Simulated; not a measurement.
# Timings for NaCuO2: PBE, HSE06 and more

The system is a crystal of composition NaCuO2. A run at the HSE06 level (4 atoms, 7×7×7 k mesh) finished in 94 s, on 2 threads of an Intel Xeon 6975P-C (Granite Rapids).

Cell: 4 atoms, space group R-3m, edges of 5.555 Å, angles of 31.8°, 10.55 Å³ per atom. Single points with forces and stress, run with an electronic-structure code. Settings: a 12×12×12 k mesh; no spin polarisation. Each one ran with 1 thread of an Arm Neoverse V2.
- PBE (plane waves to 420 eV with PAW): 8.4 s; no gap, pressure −0.1 GPa, largest force 0.404 eV/Å
- r²SCAN (plane waves to 500 eV with PAW): 21 s; no gap, pressure −6.1 GPa, largest force 0.641 eV/Å

No ratio is drawn from the two times, since the runs differ in settings.

Another cell: 4 atoms, space group R-3m, edges of 3.017, 3.017 and 5.765 Å, angles of 105.2°, 105.2° and 60°, 10.83 Å³ per atom. Single point with forces, stress, DOS, Bader charges, populations and fields on a grid, computed with an electronic-structure code. Settings: plane waves to 420 eV with PAW; a 7×7×7 k mesh; spin-polarised. HSE06 took 94 s on 2 threads of an Intel Xeon 6975P-C (Granite Rapids). Result: gap 1.56 eV, pressure −11.2 GPa, largest force 1.078 eV/Å, net moment 2.00 μB.

The forces show that the atoms are well away from equilibrium.

The HSE06 run was launched with `dft run input.yaml --threads 2 --pin off --max-ram 5120MiB --backend cpu --events-out ev --progress --plain --runs-dir out`.

Each time is the wall time of a single run on a shared host, where other jobs can slow it. The times of the program are those of a development build of December 2026. With spin, its times can include a search for a lower state. Gaps are read on the k mesh, which can miss the band edges. Results belong to these settings; their convergence is not shown here.
